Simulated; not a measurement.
# How long does BHLYP take for CH6BFSi2?

CH6BFSi2 has 11 atoms, and is taken here with a charge of +1 and with spin multiplicity 2. A run at the BHLYP-D3(BJ)/aug-pcseg-2 level (376 basis functions) took 36 s, on 4 threads of an Arm Neoverse V2.

Neighbour distances include: Si–Si 2.23 Å, Si–C 1.92 Å, B–F 1.33 Å, B–C 1.52 Å. Single points, computed with an electronic-structure code. Each run used 4 threads of an Arm Neoverse V2.

| Method | Basis | Energy (hartree) | Wall time | Notes |
| --- | --- | --- | --- | --- |
| PBE | x2c-TZVPPall (261 functions) | −746.00730 | 8.5 s | restricted open-shell; also forces |
| BHLYP-D3(BJ) | aug-pcseg-2 (376 functions) | −745.11945 | 36 s | unrestricted |

No cost ratio is given, since the runs differ in settings.

The BHLYP-D3(BJ)/aug-pcseg-2 run was launched with `dft run in.yaml --threads 4 --pin off --events-out ev --progress --plain --max-ram 10444MiB`.

Times are wall-clock times, each measured once on a shared host, where other jobs can slow it. The times of the program are those of a development build of December 2026. Unless noted, its times include a search for a lower state from other starts. Results belong to these settings; their convergence is not shown here.
